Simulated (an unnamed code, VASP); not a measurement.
# Cs8Sn8Br25: results and run times by method

The system is a supercell of composition Cs8Sn8Br25 with a charge of +1 per cell. A run at the HSE06 level (41 atoms, 1×1×1 shifted k mesh) finished in 5.4 min in the unnamed code, on 7 threads of an Arm Neoverse V2.

Cell: 41 atoms, edges of 11.500 Å, angles of 90°, 37.09 Å³ per atom. Single point with forces, populations and analysis of states, computed with the unnamed code. Settings: plane waves to 420 eV with PAW; a 1×1×1 shifted k mesh; no spin polarisation; symmetry off. HSE06 took 5.4 min on 7 threads of an Arm Neoverse V2. Result: largest force 0.161 eV/Å.

At one k point in this cell, the results of HSE06 may be off.

Cell: 41 atoms, edges of 11.500 Å, angles of 90°, 37.09 Å³ per atom. Its atoms' positions may differ from those above. Single point with forces and stress, run with VASP 6.6.1. Settings: plane waves to 400 eV with PAW (Br, Cs_sv, Sn_d); a 1×1×1 shifted k mesh; no spin polarisation; symmetry off; PBEsol. Result: largest force 0.026 eV/Å.

The HSE06 run was launched with `dft run in.yaml --threads 7 --pin off --max-ram 13300MiB --runs-dir r --events-out ev --progress --plain`.

Each time is the wall time of a single run on a host shared with other jobs, which makes it rough. The unnamed code was a development build of December 2026, and later builds may differ in speed. The results hold for the settings shown, and need not be converged.
